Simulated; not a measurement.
# Timings for CH4CaGeSi: HF and r²SCAN

CH4CaGeSi has 8 atoms, and is taken here as neutral and with spin multiplicity 1. A run at the r²SCAN-D4/def2-SVP level (108 basis functions) took 2.7 s, on 2 threads of an Arm Neoverse V1. Every run below took under ten seconds.

Neighbour distances include: Ca–Ge 3.18 Å, Ge–Si 2.44 Å, Ge–C 2.05 Å, Ca–Si 2.82 Å. Single points, run with an electronic-structure code. Each one ran with 2 threads of an Arm Neoverse V1.

| Method | Basis | Energy (hartree) | Wall time | Notes |
| --- | --- | --- | --- | --- |
| r²SCAN-D4 | def2-SVP (108 functions) | −3083.87548 | 2.7 s | no search from other starts |
| HF | STO-3G (49 functions) | −3046.77107 | 0.44 s |  |

No ratio is drawn from the two times, since the runs differ in settings.

The r²SCAN-D4/def2-SVP run was launched with `dft run input.yaml --threads 2 --pin off --max-ram 4350MiB --events-out events.jsonl --progress --plain --runs-dir runs`.

Each time is the wall time of a single run on a shared host, where other jobs can slow it. The times of the program are those of a development build of December 2026. Unless noted, its times include a search for a lower state from other starts. Results belong to these settings; their convergence is not shown here.
